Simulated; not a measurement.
What PBE and r²SCAN cost for Zn5O2

The system is a crystal of composition Zn5O2. A run at the r²SCAN level (7 atoms, 12×12×4 k mesh) took 90 s, on 1 thread of an Intel Xeon Platinum 8259CL (Cascade Lake). Every run below took under five minutes.

Cell: 7 atoms, space group P3m1, edges of 3.139, 3.139 and 11.592 Å, angles of 90°, 90° and 120°, 14.13 Å³ per atom. Single points with forces and stress, run with an electronic-structure code. Settings: no spin polarisation. Each one ran with 1 thread of an Intel Xeon Platinum 8259CL (Cascade Lake).

Method  Basis        k mesh   Gap (eV)  Pressure (GPa)  Largest force (eV/Å)  Wall time
PBE     PAW, 420 eV  12×12×2  none      0.0             0.013                 21 s
r²SCAN  PAW, 500 eV  12×12×4  none      −4.7            0.208                 90 s

No cost ratio is given, since the runs differ in settings.

The r²SCAN run was launched with:
    dft run input.yaml --threads 1 --pin off --max-ram 2560MiB --backend cpu --events-out ev --progress --plain --runs-dir out

Each time is the wall time of a single run on a host shared with other jobs, which makes it rough. The times of the program are those of a development build of December 2026. The results hold for the settings shown, and need not be converged.
